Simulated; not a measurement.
What PBE and CCSDT(Q) cost for TaSi

TaSi has 2 atoms, and is taken here with a charge of +1 and with spin multiplicity 3, which need not be its ground state. A run at the CCSDT(Q)/def2-TZVPP level (98 basis functions) needed 70 s, on one NVIDIA H100 GPU and 2 threads of an AMD EPYC 7R13 (Zen 3). Every run below took under five minutes.

Neighbour distances: Ta–Si 2.34 Å. Single points, run with an electronic-structure code. Settings: core potential.

Method    Basis                      Energy (hartree)  Correlation energy (hartree)  Wall time  Hardware                                            Notes
BLYP      def2-SVP (50 functions)    −345.94101        –                             28 s       1 thread, Arm Neoverse V1                           unrestricted
PBE       def2-SVP (50 functions)    −345.82615        –                             43 s       1 thread, Arm Neoverse V1                           unrestricted
r²SCAN    def2-SVP (50 functions)    −345.93661        –                             2.6 min    1 thread, Arm Neoverse V1                           unrestricted
HF        def2-SVP (50 functions)    −344.83070        –                             8.0 s      1 thread, Arm Neoverse V1                           unrestricted
B3LYP     def2-SVP (50 functions)    −345.97806        –                             39 s       1 thread, Arm Neoverse V1                           unrestricted
PBE0      def2-SVP (50 functions)    −345.80231        –                             41 s       1 thread, Arm Neoverse V1                           unrestricted
ωB97M-V   def2-SVP (50 functions)    −345.82840        –                             73 s       1 thread, Arm Neoverse V1                           unrestricted
B2PLYP    def2-SVP (50 functions)    −345.62328        –                             77 s       1 thread, Arm Neoverse V1                           9 frozen orbitals; unrestricted
MP2       def2-SVP (50 functions)    −344.95618        −0.16156                      5.5 s      1 thread, Arm Neoverse V1                           9 frozen orbitals; restricted open-shell; also forces
RPA@PBE   def2-SVP (50 functions)    −345.08263        −0.30027                      41 s       1 thread, Arm Neoverse V1                           9 frozen orbitals; unrestricted
CCSD(T)   def2-SVP (50 functions)    −344.98913        −0.19450                      37 s       1 thread, Arm Neoverse V1                           9 frozen orbitals; restricted open-shell
CCSDT(Q)  def2-SVP (50 functions)    −344.99452        −0.19990                      89 s       1 thread, Arm Neoverse V1                           9 frozen orbitals; restricted open-shell
CCSDT(Q)  def2-TZVPP (98 functions)  −345.14099        −0.23370                      70 s       1 × NVIDIA H100 + 2 threads, AMD EPYC 7R13 (Zen 3)  9 frozen orbitals; restricted open-shell

No ratio to PBE/def2-SVP is drawn for the higher levels, because of different hardware or settings or searches for a lower state. ⟨S²⟩ of the unrestricted determinant reaches 3.63, against 2.00 for a pure spin state. CCSDT(Q)/def2-SVP lies 5.39 millihartree below CCSD(T)/def2-SVP. The T1 diagnostic reaches 0.090, so coupled cluster is less dependable here than usual.

The CCSDT(Q)/def2-TZVPP run was launched with:
    dft run in.yaml --threads 2 --pin off --events-out ev --progress --plain --max-ram 24576MiB --backend cuda --devices 0, --max-vram 18GiB

Times are wall-clock times, each measured once on a shared host, where other jobs can slow it. Other jobs may have used the GPU too. The program was a development build of December 2026, and later builds may differ in speed. Unless noted, its times include a search for a lower state from other starts. Results belong to these settings; their convergence is not shown here.
